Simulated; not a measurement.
# Timings for Sn3Ge5O16: PBEsol and HSE06

The system is a periodic cell of composition Sn3Ge5O16. A run at the HSE06 level (72 atoms, 1×1×1 k mesh) finished in 4.3 min, on 7 threads of an Arm Neoverse V2. Every run below took under five minutes.

Cell: 72 atoms, space group P1, edges of 9.150, 9.155 and 8.994 Å, angles of 90°, 10.46 Å³ per atom. Single point with forces, populations and analysis of states, run with an electronic-structure code. Settings: plane waves to 420 eV with PAW; a 1×1×1 k mesh; no spin polarisation. HSE06 took 4.3 min on 7 threads of an Arm Neoverse V2. Result: gap 3.04 eV, largest force 0.205 eV/Å.

Starting cell: 72 atoms, space group P1, edges of 9.115, 9.115 and 9.027 Å, angles of 90°, 10.42 Å³ per atom. Relaxation of the atoms and part of the cell, run with an electronic-structure code. Further output: populations. Settings: plane waves to 420 eV with PAW; a 1×1×1 shifted k mesh; no spin polarisation. PBEsol took 54 s on 7 threads of an Arm Neoverse V2. Result: relaxed volume 10.46 Å³/atom, gap 4.02 eV.

Times are wall-clock times, each measured once on a host shared with other jobs, which makes it rough. The times of the program are those of a development build of December 2026. Gaps are read on the k mesh, which can miss the band edges. The 1×1×1 mesh is coarse, and a denser one would cost more. The results hold for the settings shown, and need not be converged.
